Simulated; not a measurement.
# Ge2SiNH5 at 2 levels of theory: results, times and hardware

Ge2SiNH5 (SMILES [SiH2]=[N][GeH]=[GeH2]) has 9 atoms, and is taken here as neutral and with spin multiplicity 1. A run at the r²SCAN-D4/def2-SVP level (121 basis functions) needed 1.3 s, on 2 threads of an Intel Xeon 6975P-C (Granite Rapids). Every run below took under ten seconds.

Neighbour distances include: Ge–Ge 2.52 Å, Ge–N 1.79 Å, Si–N 1.61 Å, Ge–H 1.60 to 1.65 Å. Single points, run with an electronic-structure code. Each run used 2 threads of an Intel Xeon 6975P-C (Granite Rapids).
- r²SCAN-D4 (def2-SVP, 121 functions; no search from other starts): 1.3 s; energy −4500.46558 hartree, HOMO–LUMO gap 2.53 eV
- HF (STO-3G, 55 functions): 0.44 s; energy −4445.60155 hartree

No cost ratio is given, since the runs differ in settings.

The r²SCAN-D4/def2-SVP run was launched with `dft run input.yaml --threads 2 --pin off --max-ram 4350MiB --events-out events.jsonl --progress --plain --runs-dir runs`.

Each time is the wall time of a single run on a host shared with other jobs, which makes it rough. The program was a development build of December 2026, and later builds may differ in speed. Unless noted, its times include a search for a lower state from other starts. Results belong to these settings; their convergence is not shown here.
